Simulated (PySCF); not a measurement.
# C5H7BrO2: results and run times by method

C5H7BrO2 (SMILES CC(=O)OC=C(C)Br) has 15 atoms, and is taken here as neutral and with spin multiplicity 1. An NMR calculation at the PBE0/pcSseg-1 level (195 basis functions) needed 28 s in PySCF, on 1 thread of an Arm Neoverse V1. Every run below took under a minute.

Neighbour distances: C–Br 1.90 Å, C–O 1.20 to 1.38 Å, C–C 1.33 to 1.50 Å, C–H 1.08 to 1.09 Å. NMR calculation, run with PySCF 2.14.0 (with in-house routines). Settings: pcSseg-1 (195 functions); density fitting. PBE0 took 28 s on 1 thread of an Arm Neoverse V1. Result: mean C shielding 88.7 ppm, mean H shielding 28.66 ppm, HOMO–LUMO gap 6.39 eV.

Another geometry was used too. Neighbour distances: C–Br 1.91 Å, C–O 1.20 to 1.38 Å, C–C 1.33 to 1.51 Å, C–H 1.09 Å. Single point, run with PySCF 2.14.0 (with in-house routines). Settings: pcseg-1 (160 functions); density fitting. PBE took 22 s on 1 thread of an Arm Neoverse V1. Result: energy −2918.19747 hartree, HOMO–LUMO gap 4.39 eV, dipole 0.62 D.

Times are wall-clock times, each measured once on a shared host, where other jobs can slow it. Results belong to these settings; their convergence is not shown here.
